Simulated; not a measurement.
# The cost of calculations on Si3H3Cl

Si3H3Cl (SMILES [SiH3][Si+]=[Si]Cl) has 7 atoms, and is taken here with a charge of +1 and with spin multiplicity 2. A run at the r²SCAN-D4/def2-SVP level (87 basis functions) finished in 4.2 s, on 2 threads of an AMD EPYC 7R43 (Zen 3). Every run below took under ten seconds.

Neighbour distances: Si–Cl 1.98 Å, Si–Si 2.21 to 2.39 Å, Si–H 1.46 to 1.47 Å. Single points, run with an electronic-structure code. Settings: unrestricted. Each run used 2 threads of an AMD EPYC 7R43 (Zen 3).

| Method | Basis | Energy (hartree) | Wall time | Notes |
| --- | --- | --- | --- | --- |
| r²SCAN-D4 | def2-SVP (87 functions) | −1329.61029 | 4.2 s | no search from other starts |
| HF | STO-3G (39 functions) | −1312.89956 | 2.4 s |  |

No ratio is drawn from the two times, since the runs differ in settings. ⟨S²⟩ of the unrestricted determinant reaches 1.45, against 0.75 for a pure spin state.

The r²SCAN-D4/def2-SVP run was launched with `dft run input.yaml --threads 2 --pin off --max-ram 4350MiB --events-out events.jsonl --progress --plain --runs-dir runs`.

Times are wall-clock times, each measured once on a shared host, where other jobs can slow it. The program was a development build of December 2026, and later builds may differ in speed. Unless noted, its times include a search for a lower state from other starts. Results belong to these settings; their convergence is not shown here.
